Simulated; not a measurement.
# What PBE and CCSD(T) cost for B2H3S

B2H3S has 6 atoms, and is taken here with a charge of −1 and with spin multiplicity 1. A run at the CCSD(T)/def2-TZVPPD level (176 basis functions) needed 29 s, on 2 threads of an Arm Neoverse V1. Every run below took under a minute.

Neighbour distances: B–S 1.96 Å, B–B 1.50 Å, S–H 1.39 Å, B–H 1.19 Å. Single points, computed with an electronic-structure code. Settings: def2-TZVPPD (176 functions). Each one ran with 2 threads of an Arm Neoverse V1.
- PBE-D4: 3.5 s; energy −449.45296 hartree
- r²SCAN-D4: 6.0 s; energy −449.64187 hartree
- B3LYP-D4: 3.7 s; energy −449.73969 hartree
- PBE0-D4: 4.1 s; energy −449.49402 hartree, HOMO–LUMO gap 2.95 eV
- ωB97M-V: 12 s; energy −449.64596 hartree
- CCSD(T) (7 frozen orbitals): 29 s; energy −449.08469 hartree, correlation energy −0.47671 hartree

At the same numerical settings on the same kind of machine, r²SCAN-D4 took about 1.7 times as long as PBE-D4, ωB97M-V about 3.5 times and CCSD(T) about 8.4 times. The highest filled level lies above zero in at least one run, where the extra charge is then held only by the finite basis.

The CCSD(T) run was launched with `dft run in.yaml --threads 2 --pin off --events-out ev --progress --plain --max-ram 4352MiB`.

Times are wall-clock times, each measured once on a host shared with other jobs, which makes it rough. The times of the program are those of a development build of December 2026. Unless noted, its times include a search for a lower state from other starts. The results hold for the settings shown, and need not be converged.
